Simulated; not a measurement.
# C14H30: results and run times by method

C14H30 (SMILES CCCCCCCCCCCCCC) has 44 atoms, and is taken here as neutral and with spin multiplicity 1. A run at the CCSD(T)/def2-SVP level (346 basis functions) took 70 s, on one NVIDIA H100 GPU and 2 threads of an AMD EPYC 7R13 (Zen 3), building on an earlier run. Every run below took under five minutes.

Neighbour distances: C–C 1.53 to 1.54 Å, C–H 1.11 Å. Single points, run with an electronic-structure code. Settings: no search from other starts; started from an earlier run. Hardware for each run: one NVIDIA H100 GPU and 2 threads of an AMD EPYC 7R13 (Zen 3).

| Method | Basis | Energy (hartree) | Correlation energy (hartree) | HOMO–LUMO gap (eV) | Wall time | Notes |
| --- | --- | --- | --- | --- | --- | --- |
| PBE-D4 | def2-SVP (346 functions) | −550.41647 | – | 7.87 | 4.9 s |  |
| r²SCAN-D4 | def2-TZVP (614 functions) | −551.41891 | – | 8.28 | 9.5 s | density fitting |
| PBE0-D4 | def2-SVP (346 functions) | −550.53894 | – | 10.10 | 9.5 s |  |
| MP2 | def2-TZVP (614 functions) | −550.20050 | −2.38431 | – | 6.0 s | 14 frozen orbitals |
| RPA@PBE | def2-TZVP (614 functions) | −551.69035 | −4.00318 | – | 8.5 s | 14 frozen orbitals |
| CCSD(T) | def2-SVP (346 functions) | −549.53132 | −2.28618 | – | 70 s | 14 frozen orbitals |

No ratio to PBE-D4/def2-SVP is drawn for the higher levels, because of different settings or a start from an earlier run.

The CCSD(T)/def2-SVP run was launched with `dft run in.yaml --threads 2 --pin off --events-out ev --progress --plain --max-ram 32768MiB --backend cuda --devices 0, --max-vram 18GiB`.

Times are wall-clock times, each measured once on a shared host, where other jobs can slow it. Other jobs may have used the GPU too. The program was a development build of December 2026, and later builds may differ in speed. The results hold for the settings shown, and need not be converged.
